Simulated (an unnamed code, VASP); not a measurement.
Timings for B9As9: PBE, HSE06 and more

The system is a supercell of composition B9As9. A run at the HSE06 level (18 atoms, 6×6×1 k mesh) took 30 s in the unnamed code, on 4 threads of an AMD EPYC 9R45 (Zen 5).

Cell: 18 atoms, edges of 3.401, 3.401 and 24.997 Å, angles of 90°, 90° and 120°, 13.91 Å³ per atom. Single points with fields on a grid, run with the unnamed code. Settings: plane waves to 420 eV with PAW (an earlier set); no spin polarisation. Each one ran with 4 threads of an AMD EPYC 9R45 (Zen 5).

Method      k mesh  Gap (eV)  Largest force (eV/Å)  Wall time  Notes
PBE-D3(BJ)  9×9×2   1.26      0.006                 7.8 s      also forces
HSE06       6×6×1   1.95      –                     30 s

No ratio is drawn from the two times, since the runs differ in settings.

Another structure of this composition: 18 atoms, edges of 3.375, 3.375 and 24.802 Å, angles of 90°, 90° and 120°, 13.59 Å³ per atom. Single point with forces, stress and fields on a grid, computed with VASP 6.6.1. Settings: plane waves to 460 eV with PAW (As, B); a 12×12×2 k mesh; no spin polarisation; r²SCAN+rVV10. Result: gap 1.34 eV, pressure 0.6 GPa.

The HSE06 run was launched with:
    dft run input.yaml --threads 4 --pin off --max-ram 10240MiB --backend cpu --events-out ev --progress --plain --runs-dir out

Times are wall-clock times, each measured once on a host shared with other jobs, which makes it rough. The times of the unnamed code are those of a development build of December 2026. Gaps lie between the cell's highest filled and lowest empty level on the k mesh. Results belong to these settings; their convergence is not shown here.
